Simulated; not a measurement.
AlSiN2H5O: results and run times by method

AlSiN2H5O (SMILES N[SiH]1[NH][Al]1[OH]) has 10 atoms, and is taken here as neutral and with spin multiplicity 1. A run at the CCSD(T)/def2-TZVPP level (247 basis functions) finished in 2.4 min, on 4 threads of an Arm Neoverse V1. Every run below took under five minutes.

Neighbour distances include: Al–Si 2.31 Å, Si–N 1.71 to 1.75 Å, Al–O 1.69 Å, Al–N 1.78 Å. Single points, run with an electronic-structure code. Each one ran with 4 threads of an Arm Neoverse V1.

Method     Basis                       Energy (hartree)  Correlation energy (hartree)  HOMO–LUMO gap (eV)  Dipole (D)  Wall time  Notes
PBE-D4     def2-TZVPP (247 functions)  −719.38024        –                             3.45                1.44        3.1 s      also forces
r²SCAN-D4  def2-TZVPP (247 functions)  −719.72417        –                             3.93                1.41        6.0 s      also forces
PBE0-D4    def2-TZVPP (247 functions)  −719.43165        –                             5.24                –           3.4 s
ωB97M-V    def2-TZVPP (247 functions)  −719.77172        –                             8.84                1.47        14 s       also forces
ωB97X-V    def2-TZVPP (247 functions)  −719.71822        –                             9.32                –           9.0 s
B2PLYP     def2-TZVPP (247 functions)  −719.50232        –                             –                   –           6.5 s      13 frozen orbitals
MP2        def2-QZVPP (461 functions)  −718.67668        −0.92163                      –                   –           35 s       13 frozen orbitals
CCSD(T)    def2-TZVPP (247 functions)  −718.64839        −0.91914                      –                   –           2.4 min    13 frozen orbitals

With matching settings and hardware, r²SCAN-D4/def2-TZVPP took about 2.0 times as long as PBE-D4/def2-TZVPP, and ωB97M-V/def2-TZVPP about 4.6 times. No ratio to PBE-D4/def2-TZVPP is drawn for the other higher levels, since the runs differ in settings.

The CCSD(T)/def2-TZVPP run was launched with:
    dft run in.yaml --threads 4 --pin off --events-out ev --progress --plain --max-ram 10444MiB

Each time is the wall time of a single run on a host shared with other jobs, which makes it rough. The times of the program are those of a development build of December 2026. Unless noted, its times include a search for a lower state from other starts. Results belong to these settings; their convergence is not shown here.
